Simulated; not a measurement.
# Timings for Zn15Sn16P32: PBEsol and HSE06

The system is a supercell of composition Zn15Sn16P32 with a charge of −2 per cell. A run at the HSE06 level (63 atoms, 1×1×1 shifted k mesh) needed 25 s, on one NVIDIA GB200 GPU and 8 threads of an Arm Neoverse V2. Every run below took under a minute.

Cell: 63 atoms, edges of 11.244, 11.244 and 11.281 Å, angles of 90°, 22.64 Å³ per atom. Single point with forces, populations and analysis of states, computed with an electronic-structure code. Settings: plane waves to 420 eV with PAW; a 1×1×1 shifted k mesh; no spin polarisation; symmetry off. HSE06 took 25 s on one NVIDIA GB200 GPU and 8 threads of an Arm Neoverse V2. Result: gap 2.16 eV, largest force 0.400 eV/Å.

Starting cell: 63 atoms, edges of 11.244, 11.244 and 11.281 Å, angles of 90°, 22.64 Å³ per atom. Its atoms' positions may differ from those above. Relaxation of the atoms, computed with an electronic-structure code. Further output: populations. Settings: plane waves to 420 eV with PAW; a 1×1×1 shifted k mesh; no spin polarisation; symmetry off. PBEsol took 4.9 s on one NVIDIA GB200 GPU and 8 threads of an Arm Neoverse V2. Result: gap 1.29 eV.

The HSE06 run was launched with `dft run in.yaml --threads 8 --pin off --max-ram 118750MiB --runs-dir r --events-out ev --progress --plain --backend cuda --devices 0, --max-vram 170GiB`.

Each time is the wall time of a single run on a shared host, where other jobs can slow it. Other jobs may have used the GPU too. The program was a development build of December 2026, and later builds may differ in speed. Gaps lie between the cell's highest filled and lowest empty level on the k mesh. Results belong to these settings; their convergence is not shown here.
